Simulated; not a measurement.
# The cost of calculations on C2H6LiN

C2H6LiN has 10 atoms, and is taken here as neutral and with spin multiplicity 1. A run at the CCSD(T)/def2-TZVPP level (196 basis functions) took 72 s, on 2 threads of an Arm Neoverse V1. Every run below took under five minutes.

Neighbour distances include: C–N 1.30 to 1.39 Å, Li–C 2.18 Å, N–H 1.01 Å, C–H 1.08 to 1.09 Å. Single points, run with an electronic-structure code. Settings: def2-TZVPP (196 functions). Each one ran with 2 threads of an Arm Neoverse V1.
- PBE-D4: 2.3 s; energy −141.85228 hartree
- r²SCAN-D4: 4.8 s; energy −141.95773 hartree
- B3LYP-D4: 2.7 s; energy −142.07272 hartree
- PBE0-D4: 2.7 s; energy −141.86172 hartree, HOMO–LUMO gap 3.78 eV
- ωB97M-V: 11 s; energy −141.95946 hartree
- CCSD(T) (3 frozen orbitals): 72 s; energy −141.73850 hartree, correlation energy −0.68344 hartree

On like hardware and at like settings, r²SCAN-D4 took about 2.1 times as long as PBE-D4, ωB97M-V about 4.7 times and CCSD(T) about 32 times.

The CCSD(T) run was launched with `dft run in.yaml --threads 2 --pin off --events-out ev --progress --plain --max-ram 4352MiB`.

Each time is the wall time of a single run on a host shared with other jobs, which makes it rough. The program was a development build of December 2026, and later builds may differ in speed. Unless noted, its times include a search for a lower state from other starts. The results hold for the settings shown, and need not be converged.
